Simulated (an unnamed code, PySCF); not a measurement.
# The cost of calculations on C5H8

C5H8 (SMILES CC=[C][CH+]C) has 13 atoms, and is taken here with a charge of +1 and with spin multiplicity 2.

Neighbour distances: C–C 1.31 to 1.47 Å, C–H 1.09 Å. Single points, computed with the unnamed code. Settings: unrestricted. Each run used 2 threads of an Arm Neoverse V1.
- r²SCAN-D4 (def2-SVP, 110 functions; no search from other starts): 3.6 s; energy −194.70748 hartree
- HF (STO-3G, 33 functions): 0.18 s; energy −191.36468 hartree

No cost ratio is given, since the runs differ in settings.

Another geometry was used too. Neighbour distances: C–C 1.33 to 1.48 Å, C–H 1.10 to 1.11 Å. Single point, computed with PySCF 2.14.0 (with in-house routines). Settings: ma-def2-TZVP (223 functions); unrestricted; density fitting; continuum solvent, tetrahydrofuran. ωB97X-D3(BJ) result: energy −195.21990 hartree.

The r²SCAN-D4/def2-SVP run was launched with `dft run input.yaml --threads 2 --pin off --max-ram 4350MiB --events-out events.jsonl --progress --plain --runs-dir runs`.

Each time is the wall time of a single run on a shared host, where other jobs can slow it. The times of the unnamed code are those of a development build of December 2026. Unless noted, its times include a search for a lower state from other starts. Results belong to these settings; their convergence is not shown here.
